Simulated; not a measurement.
How long does HSE06 take for In20As20?

The system is a slab of composition In20As20. A run at the HSE06-D3(BJ) level (40 atoms, 2×2×1 k mesh) took 89 s, on one NVIDIA H100 GPU and 2 threads of an AMD EPYC 7R13 (Zen 3). Every run below took under ten minutes.

Cell: 40 atoms, edges of 8.567, 12.116 and 24.067 Å, angles of 90°. Single points, computed with an electronic-structure code. Settings: a 2×2×1 k mesh; no spin polarisation.

Method        Basis        Gap (eV)  Largest force (eV/Å)  Wall time  Hardware                                                 Notes
PBE           PAW, 420 eV  0.30      1.153                 99 s       4 threads, Intel Xeon at 2.5 GHz (Skylake/Cascade Lake)  also forces
PBEsol        PAW, 420 eV  0.26      1.188                 1.7 min    4 threads, Intel Xeon at 2.5 GHz (Skylake/Cascade Lake)  also forces
r²SCAN        PAW, 500 eV  0.55      1.220                 6.1 min    4 threads, Intel Xeon at 2.5 GHz (Skylake/Cascade Lake)  also forces
HSE06-D3(BJ)  PAW, 420 eV  0.85      –                     89 s       1 × NVIDIA H100 + 2 threads, AMD EPYC 7R13 (Zen 3)

No ratio to PBE is drawn for r²SCAN or HSE06-D3(BJ), since the runs differ in hardware or settings. From PBE to HSE06-D3(BJ) the gap goes from 0.30 to 0.85 eV. The forces show that the atoms are well away from equilibrium.

The r²SCAN run was launched with:
    dft run input.yaml --threads 4 --pin off --max-ram 8192MiB --backend cpu --events-out ev --progress --plain --runs-dir out

Each time is the wall time of a single run on a shared host, where other jobs can slow it. Other jobs may have used the GPU too. The times of the program are those of a development build of December 2026. Gaps lie between the cell's highest filled and lowest empty level on the k mesh. Results belong to these settings; their convergence is not shown here.
